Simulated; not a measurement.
# Timings for AlBSiH2: PBE, CCSD(T) and more

AlBSiH2 has 5 atoms, and is taken here as neutral and with spin multiplicity 1. A run at the CCSD(T)/def2-TZVPP level (143 basis functions) needed 6.0 s, on 2 threads of an Arm Neoverse V1. Every run below took under ten seconds.

Neighbour distances include: Al–Si 2.46 Å, B–Si 1.81 Å, Al–B 1.97 Å, Si–H 1.49 Å. Single points, run with an electronic-structure code. Settings: def2-TZVPP (143 functions). Each run used 2 threads of an Arm Neoverse V1.

| Method | Energy (hartree) | Correlation energy (hartree) | HOMO–LUMO gap (eV) | Wall time | Notes |
| --- | --- | --- | --- | --- | --- |
| PBE-D4 | −557.54342 | – | – | 1.4 s |  |
| r²SCAN-D4 | −557.79122 | – | – | 2.8 s |  |
| B3LYP-D4 | −557.91086 | – | – | 1.7 s |  |
| PBE0-D4 | −557.59016 | – | 3.96 | 1.6 s |  |
| ωB97M-V | −557.80178 | – | – | 6.0 s |  |
| CCSD(T) | −556.90720 | −0.34094 | – | 6.0 s | 11 frozen orbitals |

At the same numerical settings on the same kind of machine, r²SCAN-D4 took about 2.0 times as long as PBE-D4, ωB97M-V about 4.3 times and CCSD(T) about 4.3 times.

The CCSD(T) run was launched with `dft run in.yaml --threads 2 --pin off --events-out ev --progress --plain --max-ram 4352MiB`.

Times are wall-clock times, each measured once on a shared host, where other jobs can slow it. The program was a development build of December 2026, and later builds may differ in speed. Unless noted, its times include a search for a lower state from other starts. Results belong to these settings; their convergence is not shown here.
